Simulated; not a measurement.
# CH4CuFNSi at 4 levels of theory: results, times and hardware

CH4CuFNSi (SMILES C[Si](F)=[NH+][Cu]) has 9 atoms, and is taken here with a charge of +1 and with spin multiplicity 1. A run at the CCSD(T)/def2-SVP level (111 basis functions) took 22 s, on 2 threads of an Arm Neoverse V1. Every run below took under a minute.

Neighbour distances include: Cu–N 1.77 Å, Si–F 1.58 Å, Si–N 1.63 Å, Si–C 1.84 Å. Single points, computed with an electronic-structure code. Hardware for each run: 2 threads of an Arm Neoverse V1.

| Method | Basis | Energy (hartree) | Correlation energy (hartree) | HOMO–LUMO gap (eV) | Wall time | Notes |
| --- | --- | --- | --- | --- | --- | --- |
| PBE0 | def2-TZVPD (241 functions) | −2124.48787 | – | 5.55 | 13 s | also forces |
| MP2 | def2-TZVPP (255 functions) | −2123.50759 | −1.58519 | – | 8.4 s | 13 frozen orbitals |
| CCSD(T) | def2-SVP (111 functions) | −2122.31364 | −0.97293 | – | 22 s | 13 frozen orbitals |

No ratio to PBE0/def2-TZVPD is drawn for MP2/def2-TZVPP or CCSD(T)/def2-SVP, since the runs differ in settings.

Another geometry was used too. Neighbour distances include: Cu–N 1.94 Å, Si–F 1.59 Å, Si–N 1.65 Å, Si–C 1.86 Å. Single point, computed with an electronic-structure code. Settings: def2-SVP (111 functions); no search from other starts. r²SCAN-D4 took 2.3 s on 2 threads of an Arm Neoverse V1. Result: energy −2124.33504 hartree.

The CCSD(T)/def2-SVP run was launched with `dft run input.yaml --threads 2 --pin off --max-ram 4350MiB --events-out events.jsonl --progress --plain --runs-dir runs`.

Times are wall-clock times, each measured once on a host shared with other jobs, which makes it rough. The times of the program are those of a development build of December 2026. Unless noted, its times include a search for a lower state from other starts. The results hold for the settings shown, and need not be converged.
